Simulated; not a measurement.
# What PBE and PBE0 cost for HgO2

HgO2 has 3 atoms, and is taken here as neutral and with spin multiplicity 3, which need not be its ground state. A run at the PBE0-D4/def2-TZVPD level (126 basis functions) needed 49 s, on 4 threads of an Arm Neoverse V1.

Neighbour distances: Hg–O 1.93 Å. Single points, run with an electronic-structure code. Settings: def2-TZVPD (126 functions); unrestricted; no search from other starts; core potential. Each run used 4 threads of an Arm Neoverse V1.
- PBE-D4 (started from an earlier run): 2.0 s; energy −303.72707 hartree
- r²SCAN-D4 (started from an earlier run): 43 s; energy −303.83110 hartree
- PBE0-D4: 49 s; energy −303.66327 hartree

No ratio to PBE-D4 is drawn for r²SCAN-D4 or PBE0-D4, because of different settings or a start from an earlier run.

The PBE0-D4 run was launched with `dft run in.yaml --threads 4 --pin off --events-out ev --progress --plain --max-ram 3916MiB`.

Each time is the wall time of a single run on a shared host, where other jobs can slow it. The program was a development build of December 2026, and later builds may differ in speed. Results belong to these settings; their convergence is not shown here.
